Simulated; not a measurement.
# C4H3F2N: results and run times by method

C4H3F2N (SMILES Fc1c[nH]cc1F) has 10 atoms, and is taken here as neutral and with spin multiplicity 1. A run at the CCSD(T)/def2-SVP level (113 basis functions) needed 12 s, on 2 threads of an Intel Xeon Platinum 8375C (Ice Lake). Every run below took under a minute.

Neighbour distances include: C–F 1.32 Å, C–N 1.37 Å, C–C 1.38 to 1.42 Å, N–H 1.01 Å. Single points, computed with an electronic-structure code. Each one ran with 2 threads of an Intel Xeon Platinum 8375C (Ice Lake).
- MP2 (def2-TZVPP, 259 functions; 7 frozen orbitals): 6.0 s; energy −407.98128 hartree, correlation energy −1.31962 hartree
- CCSD(T) (def2-SVP, 113 functions; 7 frozen orbitals): 12 s; energy −407.28434 hartree, correlation energy −1.10510 hartree

No ratio is drawn from the two times, since the runs differ in settings.

Another geometry was used too. Neighbour distances include: C–F 1.34 Å, C–N 1.36 Å, C–C 1.37 to 1.41 Å, N–H 1.01 Å. Single point, computed with an electronic-structure code. Settings: def2-SVP (113 functions); no search from other starts. r²SCAN-D4 took 1.3 s on 2 threads of an Intel Xeon Platinum 8375C (Ice Lake). Result: energy −408.11897 hartree, HOMO–LUMO gap 5.59 eV.

The CCSD(T)/def2-SVP run was launched with `dft run input.yaml --threads 2 --pin off --max-ram 5220MiB --events-out events.jsonl --progress --plain --runs-dir runs`.

Times are wall-clock times, each measured once on a host shared with other jobs, which makes it rough. The times of the program are those of a development build of December 2026. Unless noted, its times include a search for a lower state from other starts. Results belong to these settings; their convergence is not shown here.
